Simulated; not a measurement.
# CH4BF2Sb: results and run times by method

CH4BF2Sb (SMILES C[BH][Sb]([F])[F]) has 9 atoms, and is taken here as neutral and with spin multiplicity 1. A run at the CCSD(T)/def2-TZVPP level (230 basis functions) needed 1.8 min, on 4 threads of an Intel Xeon Platinum 8581C (Emerald Rapids).

Neighbour distances include: Sb–F 1.92 Å, B–Sb 2.29 Å, B–C 1.54 Å, C–H 1.09 to 1.11 Å. Single points, computed with an electronic-structure code. Settings: core potential. Each one ran with 4 threads of an Intel Xeon Platinum 8581C (Emerald Rapids).

| Method | Basis | Energy (hartree) | Correlation energy (hartree) | HOMO–LUMO gap (eV) | Dipole (D) | Wall time | Notes |
| --- | --- | --- | --- | --- | --- | --- | --- |
| LDA | def2-TZVPP (230 functions) | −503.15135 | – | 2.34 | – | 0.90 s |  |
| BLYP-D4 | def2-TZVPP (230 functions) | −505.37838 | – | 2.51 | – | 1.2 s |  |
| B97M-V | def2-TZVPP (230 functions) | −505.40117 | – | 2.96 | – | 4.3 s |  |
| r²SCAN-D4 | def2-TZVPP (230 functions) | −505.42997 | – | 2.97 | 3.11 | 2.5 s | also forces |
| HSE06-D4 | def2-TZVPP (230 functions) | −505.17558 | – | 3.73 | – | 2.0 s |  |
| LC-ωPBE | def2-TZVPP (230 functions) | −505.33467 | – | 9.26 | – | 1.7 s |  |
| PBE0-D4 | def2-TZVPP (230 functions) | −505.19033 | – | 4.50 | – | 1.8 s |  |
| PBE-QIDH | def2-TZVPP (230 functions) | −504.94864 | – | – | – | 3.5 s | 8 frozen orbitals |
| MP2 | def2-SVPD (150 functions) | −503.60194 | −0.75413 | – | – | 1.3 s | 8 frozen orbitals; density fitting; also forces |
| RPA@PBE | def2-TZVPP (230 functions) | −504.79959 | −1.70118 | – | – | 5.5 s | 8 frozen orbitals |
| CCSD(T) | def2-TZVPP (230 functions) | −504.33936 | −1.16893 | – | – | 1.8 min | 8 frozen orbitals |

At the same numerical settings on the same kind of machine, PBE-QIDH/def2-TZVPP took about 2.8 times as long as BLYP-D4/def2-TZVPP, RPA@PBE/def2-TZVPP about 4.4 times and CCSD(T)/def2-TZVPP about 88 times. No ratio to BLYP-D4/def2-TZVPP is drawn for r²SCAN-D4/def2-TZVPP or MP2/def2-SVPD, since the runs differ in settings.

The CCSD(T)/def2-TZVPP run was launched with `dft run in.yaml --threads 4 --pin off --events-out ev --progress --plain --max-ram 10444MiB`.

Each time is the wall time of a single run on a host shared with other jobs, which makes it rough. The program was a development build of December 2026, and later builds may differ in speed. Unless noted, its times include a search for a lower state from other starts. Results belong to these settings; their convergence is not shown here.
